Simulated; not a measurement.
# The cost of calculations on C22H12F6N4

C22H12F6N4 (SMILES FC(F)(F)c1ccc(-c2ccc(-c3ccc(-c4ccc(C(F)(F)F)nc4)nc3)nc2)nc1) has 44 atoms, and is taken here as neutral and with spin multiplicity 3, which need not be its ground state. A run at the PBE0-D4/def2-TZVP level (1064 basis functions) took 22 s, on one NVIDIA H100 GPU and 2 threads of an AMD EPYC 7R13 (Zen 3). Every run below took under a minute.

Neighbour distances: C–F 1.35 to 1.36 Å, C–N 1.33 to 1.35 Å, C–C 1.40 to 1.52 Å, C–H 1.10 Å. Single points, computed with an electronic-structure code. Settings: def2-TZVP (1064 functions); unrestricted; no search from other starts; density fitting. Each one ran with one NVIDIA H100 GPU and 2 threads of an AMD EPYC 7R13 (Zen 3).
- PBE-D4 (started from an earlier run): 14 s; energy −1662.43685 hartree
- PBE0-D4: 22 s; energy −1662.45871 hartree

No ratio is drawn from the two times, since the runs differ in settings.

The PBE0-D4 run was launched with `dft run in.yaml --threads 2 --pin off --events-out ev --progress --plain --max-ram 32768MiB --backend cuda --devices 0, --max-vram 18GiB`.

Times are wall-clock times, each measured once on a host shared with other jobs, which makes it rough. Other jobs may have used the GPU too. The times of the program are those of a development build of December 2026. The results hold for the settings shown, and need not be converged.
